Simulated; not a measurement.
# AsBr: results and run times by method

AsBr has 2 atoms, and is taken here as neutral and with spin multiplicity 1. A run at the CCSD(T)/def2-QZVPP level (178 basis functions) needed 37 s, on 1 thread of an Arm Neoverse V1. Every run below took under five minutes.

Neighbour distances: As–Br 2.28 Å. Single points, run with an electronic-structure code.

| Method | Basis | Energy (hartree) | Correlation energy (hartree) | Wall time | Hardware | Notes |
| --- | --- | --- | --- | --- | --- | --- |
| BLYP | def2-QZVPP (178 functions) | −4810.20417 | – | 35 s | 1 thread, Arm Neoverse V1 | unrestricted |
| PBE | def2-QZVPP (178 functions) | −4809.40088 | – | 34 s | 1 thread, Arm Neoverse V1 | unrestricted |
| B97M-V | def2-QZVPP (178 functions) | −4809.23075 | – | 87 s | 1 thread, Arm Neoverse V1 | unrestricted |
| r²SCAN | def2-QZVPP (178 functions) | −4810.09224 | – | 61 s | 1 thread, Arm Neoverse V1 | unrestricted |
| HF | def2-QZVPP (178 functions) | −4806.72263 | – | 22 s | 1 thread, Arm Neoverse V1 | unrestricted |
| B3LYP | def2-QZVPP (178 functions) | −4810.18886 | – | 38 s | 1 thread, Arm Neoverse V1 | unrestricted |
| PBE0 | def2-QZVPP (178 functions) | −4809.54687 | – | 38 s | 1 thread, Arm Neoverse V1 | unrestricted |
| ωB97M-V | def2-QZVPP (178 functions) | −4809.84388 | – | 59 s | 1 thread, Arm Neoverse V1 | unrestricted |
| B2PLYP | def2-QZVPP (178 functions) | −4809.28945 | – | 35 s | 1 thread, Arm Neoverse V1 | 28 frozen orbitals; unrestricted |
| RPA@PBE | cc-pVDZ (54 functions) | −4806.85475 | −0.32202 | 14 s | 1 thread, Arm Neoverse V2 | 28 frozen orbitals; unrestricted |
| CCSD(T) | def2-QZVPP (178 functions) | −4807.01194 | −0.33938 | 37 s | 1 thread, Arm Neoverse V1 | 28 frozen orbitals |

No ratio to PBE/def2-QZVPP is drawn for the higher levels, because of different hardware or settings or searches for a lower state. ⟨S²⟩ of the unrestricted determinant reaches 1.03, against 0.00 for a pure spin state.

The CCSD(T)/def2-QZVPP run was launched with `dft run in.yaml --threads 1 --pin off --events-out ev --progress --plain --max-ram 2393MiB`.

Times are wall-clock times, each measured once on a host shared with other jobs, which makes it rough. The times of the program are those of a development build of December 2026. Unless noted, its times include a search for a lower state from other starts. The results hold for the settings shown, and need not be converged.
